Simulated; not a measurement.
# C12H10ClI: results and run times by method

C12H10ClI has 24 atoms, and is taken here with a charge of +1 and with spin multiplicity 2. A run at the PBE0-D4/def2-SVP level (262 basis functions) needed 50 s, on 4 threads of an Arm Neoverse V2.

Neighbour distances: I–Cl 2.81 Å, C–I 2.22 to 2.23 Å, C–C 1.39 to 1.40 Å, C–H 1.09 Å. Single points, computed with an electronic-structure code. Settings: def2-SVP (262 functions); unrestricted; no search from other starts; core potential. Each one ran with 4 threads of an Arm Neoverse V2.

| Method | Energy (hartree) | Wall time | Notes |
| --- | --- | --- | --- |
| PBE-D4 | −1219.56388 | 17 s | started from an earlier run |
| PBE0-D4 | −1219.64923 | 50 s |  |

No cost ratio is given, since the runs differ in settings.

The PBE0-D4 run was launched with `dft run in.yaml --threads 4 --pin off --events-out ev --progress --plain --max-ram 6963MiB`.

Each time is the wall time of a single run on a shared host, where other jobs can slow it. The program was a development build of December 2026, and later builds may differ in speed. Results belong to these settings; their convergence is not shown here.
